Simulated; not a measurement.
# Timings for ZnSiH2Se: r²SCAN, CCSD(T) and more

ZnSiH2Se has 5 atoms, and is taken here as neutral and with spin multiplicity 1. A run at the CCSD(T)/def2-TZVP level (145 basis functions) needed 48 s, on 1 thread of an Arm Neoverse V1. Every run below took under a minute.

Neighbour distances: Si–Se 2.11 Å, Zn–Si 2.87 Å, Si–H 1.49 Å. Single points, run with an electronic-structure code. Each one ran with 1 thread of an Arm Neoverse V1.
- PBE0 (def2-TZVPD, 169 functions; also forces): 16 s; energy −4471.00301 hartree, HOMO–LUMO gap 3.53 eV, dipole 4.00 D
- CCSD(T) (def2-TZVP, 145 functions; 19 frozen orbitals): 48 s; energy −4468.77118 hartree, correlation energy −1.01610 hartree

No cost ratio is given, since the runs differ in settings.

Another geometry was used too. Neighbour distances: Si–Se 2.12 Å, Zn–Si 2.51 Å, Si–H 1.47 Å. Single point, run with an electronic-structure code. Settings: def2-SVP (91 functions); no search from other starts. r²SCAN-D4 took 2.9 s on 1 thread of an Arm Neoverse V1. Result: energy −4470.95098 hartree.

The CCSD(T)/def2-TZVP run was launched with `dft run input.yaml --threads 1 --pin off --max-ram 2610MiB --events-out events.jsonl --progress --plain --runs-dir runs`.

Each time is the wall time of a single run on a shared host, where other jobs can slow it. The times of the program are those of a development build of December 2026. Unless noted, its times include a search for a lower state from other starts. The results hold for the settings shown, and need not be converged.
